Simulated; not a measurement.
# The cost of calculations on TiH4S3O

TiH4S3O has 9 atoms, and is taken here with a charge of +1 and with spin multiplicity 2. A run at the PBE-QIDH/x2c-TZVPPall level (277 basis functions) took 28 s, on 4 threads of an AMD EPYC 9R45 (Zen 5). Every run below took under a minute.

Neighbour distances: Ti–S 2.27 to 2.28 Å, Ti–O 1.74 Å, S–H 1.36 Å, O–H 0.96 Å. Single point, computed with an electronic-structure code. Settings: def2-SVPD (170 functions); unrestricted. PBE0 took 19 s on 2 threads of an Intel Xeon 6975P-C (Granite Rapids). Result: energy −2120.29294 hartree.

Another geometry was used too. Neighbour distances: Ti–S 2.28 to 2.29 Å, Ti–O 1.76 Å, S–H 1.35 Å, O–H 0.96 Å. Single point, computed with an electronic-structure code. Settings: x2c-TZVPPall (277 functions); unrestricted; scalar-relativistic. PBE-QIDH (21 frozen orbitals) took 28 s on 4 threads of an AMD EPYC 9R45 (Zen 5). Result: energy −2128.16031 hartree.

The PBE-QIDH/x2c-TZVPPall run was launched with `dft run in.yaml --threads 4 --pin off --events-out ev --progress --plain --max-ram 11315MiB`.

Times are wall-clock times, each measured once on a shared host, where other jobs can slow it. The program was a development build of December 2026, and later builds may differ in speed. Unless noted, its times include a search for a lower state from other starts. The results hold for the settings shown, and need not be converged.
